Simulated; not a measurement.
# C2H6InN at 8 levels of theory: results, times and hardware

C2H6InN (SMILES C=C[NH][InH2]) has 10 atoms, and is taken here as neutral and with spin multiplicity 1. A run at the CCSD(T)/def2-TZVPP level (227 basis functions) took 2.1 min, on 4 threads of an Arm Neoverse V1.

Neighbour distances include: In–N 2.04 Å, C–N 1.38 Å, C–C 1.34 Å, In–H 1.70 to 1.71 Å. Single points, computed with an electronic-structure code. Settings: core potential. Hardware for each run: 4 threads of an Arm Neoverse V1.

| Method | Basis | Energy (hartree) | Correlation energy (hartree) | HOMO–LUMO gap (eV) | Dipole (D) | Wall time | Notes |
| --- | --- | --- | --- | --- | --- | --- | --- |
| PBE-D4 | def2-TZVPP (227 functions) | −324.55173 | – | 2.43 | 1.37 | 2.4 s | also forces |
| r²SCAN-D4 | def2-TZVPP (227 functions) | −324.71250 | – | 2.82 | 1.49 | 4.3 s | also forces |
| PBE0-D4 | def2-TZVPP (227 functions) | −324.56208 | – | 4.12 | – | 2.4 s |  |
| ωB97M-V | def2-TZVPP (227 functions) | −324.60079 | – | 7.72 | 1.60 | 10 s | also forces |
| ωB97X-V | def2-TZVPP (227 functions) | −324.65829 | – | 8.07 | – | 7.5 s |  |
| B2PLYP | def2-TZVPP (227 functions) | −324.38729 | – | – | – | 5.5 s | 7 frozen orbitals |
| MP2 | def2-QZVPP (433 functions) | −323.96369 | −1.05699 | – | – | 19 s | 7 frozen orbitals |
| CCSD(T) | def2-TZVPP (227 functions) | −323.79057 | −0.89196 | – | – | 2.1 min | 7 frozen orbitals |

At the same numerical settings on the same kind of machine, r²SCAN-D4/def2-TZVPP took about 1.8 times as long as PBE-D4/def2-TZVPP, and ωB97M-V/def2-TZVPP about 4.2 times. No ratio to PBE-D4/def2-TZVPP is drawn for the other higher levels, since the runs differ in settings.

The CCSD(T)/def2-TZVPP run was launched with `dft run in.yaml --threads 4 --pin off --events-out ev --progress --plain --max-ram 10444MiB`.

Times are wall-clock times, each measured once on a host shared with other jobs, which makes it rough. The times of the program are those of a development build of December 2026. Unless noted, its times include a search for a lower state from other starts. The results hold for the settings shown, and need not be converged.
